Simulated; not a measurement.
# CBLi at 3 levels of theory: results, times and hardware

CBLi (SMILES [Li-]1[B]=[C+]1) has 3 atoms, and is taken here as neutral and with spin multiplicity 1. A run at the PBE0/def2-TZVPD level (91 basis functions) finished in 0.62 s, on 2 threads of an Arm Neoverse V2. Every run below took under ten seconds.

Neighbour distances: B–C 1.33 Å, Li–C 1.88 Å, Li–B 2.19 Å. Single points, computed with an electronic-structure code. Hardware for each run: 1 thread of an Intel Xeon Platinum 8488C (Sapphire Rapids).

| Method | Basis | Energy (hartree) | Wall time | Notes |
| --- | --- | --- | --- | --- |
| r²SCAN-D4 | def2-SVP (37 functions) | −70.13853 | 0.52 s | no search from other starts |
| HF | STO-3G (15 functions) | −68.82418 | 0.08 s |  |

No cost ratio is given, since the runs differ in settings.

Another geometry was used too. Neighbour distances: B–C 1.40 Å, Li–C 1.91 Å, Li–B 2.16 Å. Single point, computed with an electronic-structure code. Settings: def2-TZVPD (91 functions). PBE0 took 0.62 s on 2 threads of an Arm Neoverse V2. Result: energy −70.15409 hartree.

The PBE0/def2-TZVPD run was launched with `dft run input.yaml --threads 2 --pin off --max-ram 4350MiB --events-out events.jsonl --progress --plain --runs-dir runs`.

Each time is the wall time of a single run on a shared host, where other jobs can slow it. The program was a development build of December 2026, and later builds may differ in speed. Unless noted, its times include a search for a lower state from other starts. Results belong to these settings; their convergence is not shown here.
